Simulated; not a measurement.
# How long does r²SCAN take for Hf2H5?

The system is a crystal of composition Hf2H5. A run at the r²SCAN level (14 atoms, 12×12×2 k mesh) needed 44 s, on 1 thread of an Intel Xeon at 2.7 GHz. Every run below took under a minute.

Cell: 14 atoms, space group P-3m1, edges of 3.209, 3.209 and 16.544 Å, angles of 90°, 90° and 120°, 10.54 Å³ per atom. Single points with forces and stress, computed with an electronic-structure code. Settings: no spin polarisation. Hardware for each run: 1 thread of an Intel Xeon at 2.7 GHz.

| Method | Basis | k mesh | Gap (eV) | Pressure (GPa) | Largest force (eV/Å) | Wall time |
| --- | --- | --- | --- | --- | --- | --- |
| PBE | PAW, 420 eV | 6×6×2 | none | 0.0 | 0.071 | 7.4 s |
| r²SCAN | PAW, 500 eV | 12×12×2 | none | −1.8 | 0.275 | 44 s |

No cost ratio is given, since the runs differ in settings.

The r²SCAN run was launched with `dft run input.yaml --threads 1 --pin off --max-ram 2560MiB --backend cpu --events-out ev --progress --plain --runs-dir out`.

Times are wall-clock times, each measured once on a shared host, where other jobs can slow it. The times of the program are those of a development build of December 2026. Results belong to these settings; their convergence is not shown here.
